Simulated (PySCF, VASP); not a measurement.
# The cost of calculations on SF4

The system is SF4 in a periodic box. A run at the G₀W₀@PBE0 level (5 atoms, 1×1×1 k mesh) needed 53 s in PySCF, on 2 threads of an Intel Xeon at 2.7 GHz, building on an earlier run.

Cell: 5 atoms, edges of 12.000, 11.000 and 12.000 Å, angles of 90°. Single points, computed with PySCF 2.14.0. Settings: Gaussian basis pob-tzvp-rev2 (all-electron); a 1×1×1 k mesh; no spin polarisation; integrals read from an earlier run. Each one ran with 2 threads of an Intel Xeon at 2.7 GHz.

| Method | Gap (eV) | Correlation energy (eV/atom) | Wall time | Notes |
| --- | --- | --- | --- | --- |
| RPA@PBE | – | −7.198 | 42 s | 9 frozen bands; time includes a second solve with a finite-size correction |
| G₀W₀@PBE0 | 13.23 | – | 53 s | 9 frozen bands |

No ratio is drawn from the two times, because of a start from an earlier run. The 13.23 eV of G₀W₀@PBE0 is a quasiparticle gap; its starting point has 7.99 eV.

The cell is the same as above. Single points with forces and stress, computed with VASP 6.6.1. Settings: plane waves to 520 eV with PAW (F, S); a 1×1×1 k mesh; no spin polarisation. Hardware for each run: 1 MPI rank on an Intel Xeon Platinum 8488C (Sapphire Rapids).

| Method | Gap (eV) | Largest force (eV/Å) | Notes |
| --- | --- | --- | --- |
| PBE | 5.27 | 1.328 | also fields on a grid |
| HSE06-D3(BJ) | 7.11 | 0.174 | PRECFOCK = Fast |

The gap is 1.84 eV wider with HSE06-D3(BJ) than with PBE.

The G₀W₀@PBE0 run was launched with `OMP_NUM_THREADS=2 python -u run.py > log`.

Times are wall-clock times, each measured once on a host shared with other jobs, which makes it rough. Gaps lie between the cell's highest filled and lowest empty level on the k mesh. The results hold for the settings shown, and need not be converged.
